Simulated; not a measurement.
# What PBE and r²SCAN cost for CH7GaN2O

CH7GaN2O has 12 atoms, and is taken here as neutral and with spin multiplicity 1. A geometry optimisation at the r²SCAN/def2-SVP level (123 basis functions) took 3.0 min, on 2 threads of an Arm Neoverse V1.

Neighbour distances at the start include: Ga–O 1.34 Å, Ga–N 1.72 Å, Ga–C 2.31 Å, C–N 1.40 Å. Geometry optimisations, computed with an electronic-structure code. Settings: def2-SVP (123 functions).

| Method | Energy (hartree) | Dipole (D) | Wall time | Hardware | Notes |
| --- | --- | --- | --- | --- | --- |
| PBE | −2150.95691 | 2.42 | 67 s | 4 threads, Arm Neoverse N1 | no search from other starts |
| r²SCAN | −2151.38660 | 2.68 | 3.0 min | 2 threads, Arm Neoverse V1 |  |

No cost ratio is given, since the runs differ in hardware and settings.

The r²SCAN run was launched with `dft run input.yaml --threads 2 --pin off --max-ram 3072MiB --backend cpu --events-out ev --progress --plain --runs-dir out`.

Each time is the wall time of a single run on a host shared with other jobs, which makes it rough. The program was a development build of December 2026, and later builds may differ in speed. Unless noted, its times include a search for a lower state from other starts. The results hold for the settings shown, and need not be converged.
